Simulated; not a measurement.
# WH3ClF4 at 2 levels of theory: results, times and hardware

WH3ClF4 has 9 atoms, and is taken here as neutral and with spin multiplicity 1. A geometry optimisation at the PBE0-D4/def2-SVP level (121 basis functions) took 31 s, on 4 threads of an Arm Neoverse V1. Every run below took under a minute.

Neighbour distances at the start: W–Cl 2.38 Å, W–F 1.83 to 1.89 Å, W–H 1.66 to 1.67 Å, F–H 0.93 Å. No bond of normal length joins WH2ClF3 and HF, which come within 2.57 Å. Geometry optimisation, computed with an electronic-structure code. Settings: def2-SVP (121 functions); core potential. PBE0-D4 took 31 s on 4 threads of an Arm Neoverse V1. Result: energy −927.61934 hartree, dipole 1.07 D.

Neighbour distances at the start: W–Cl 2.29 Å, W–F 1.87 to 1.89 Å, W–H 1.69 to 1.71 Å, F–H 0.93 Å. No bond of normal length joins WH2ClF3 and HF, which come within 1.87 Å. Geometry optimisation, run with an electronic-structure code. Settings: def2-SVP (121 functions); core potential. PBE-D4 took 25 s on 4 threads of an Arm Neoverse V2. Result: energy −927.64526 hartree, dipole 1.79 D.

The PBE0-D4 run was launched with `dft run input.yaml --threads 4 --pin off --max-ram 5120MiB --backend cpu --events-out ev --progress --plain --runs-dir out`.

Each time is the wall time of a single run on a host shared with other jobs, which makes it rough. The program was a development build of December 2026, and later builds may differ in speed. Unless noted, its times include a search for a lower state from other starts. Results belong to these settings; their convergence is not shown here.
